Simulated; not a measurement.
# Timings for W6Se12: PBE, r²SCAN and more

The system is a sheet of composition W6Se12. A run at the r²SCAN+SOC level (18 atoms, 9×9×1 k mesh) finished in 7.8 min, on 8 threads of an Intel Xeon Platinum 8259CL (Cascade Lake). Every run below took under ten minutes.

Cell: 18 atoms, edges of 3.282, 3.282 and 95.300 Å, angles of 90°, 90° and 120°. Single points with analysis of states, run with an electronic-structure code. Settings: a 9×9×1 k mesh. Each run used 8 threads of an Intel Xeon Platinum 8259CL (Cascade Lake).
- LDA+SOC (plane waves to 420 eV with fully relativistic PAW; noncollinear spin; also fields on a grid): 6.1 min; gap 0.94 eV
- PBE (plane waves to 420 eV with PAW; no spin polarisation): 28 s; gap 1.06 eV
- r²SCAN+SOC (plane waves to 500 eV with fully relativistic PAW; noncollinear spin): 7.8 min; gap 1.11 eV

No ratio to PBE is drawn for r²SCAN+SOC, since the runs differ in settings.

The r²SCAN+SOC run was launched with `dft run input.yaml --threads 8 --pin off --max-ram 24576MiB --backend cpu --events-out ev --progress --plain --runs-dir out`.

Times are wall-clock times, each measured once on a host shared with other jobs, which makes it rough. The times of the program are those of a development build of December 2026. With spin, its times can include a search for a lower state. Gaps are read on the k mesh, which can miss the band edges. Results belong to these settings; their convergence is not shown here.
